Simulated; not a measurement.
# How long does r²SCAN take for H7O3Cl?

The system is a periodic cell of composition H7O3Cl. A run at the r²SCAN level (22 atoms, 4×4×4 k mesh) needed 74 s, on 1 thread of an Arm Neoverse V1.

Cell: 22 atoms, space group Cc, edges of 6.256, 6.256 and 6.675 Å, angles of 109.1°, 109.1° and 106.7°, 9.51 Å³ per atom. Single points with forces, stress, populations and field gradients, run with an electronic-structure code. Settings: a 4×4×4 k mesh; no spin polarisation. Each run used 1 thread of an Arm Neoverse V1.

| Method | Basis | Gap (eV) | Pressure (GPa) | Largest force (eV/Å) | Wall time | Notes |
| --- | --- | --- | --- | --- | --- | --- |
| PBE | PAW, 420 eV | 5.38 | 2.6 | 0.431 | 36 s | also fields on a grid |
| r²SCAN | PAW, 500 eV | 5.89 | 0.1 | 0.143 | 74 s |  |

No cost ratio is given, since the runs differ in settings.

The r²SCAN run was launched with `dft run input.yaml --threads 1 --pin off --max-ram 2560MiB --backend cpu --events-out ev --progress --plain --runs-dir out`.

Times are wall-clock times, each measured once on a host shared with other jobs, which makes it rough. The program was a development build of December 2026, and later builds may differ in speed. Gaps are read on the k mesh, which can miss the band edges. The results hold for the settings shown, and need not be converged.
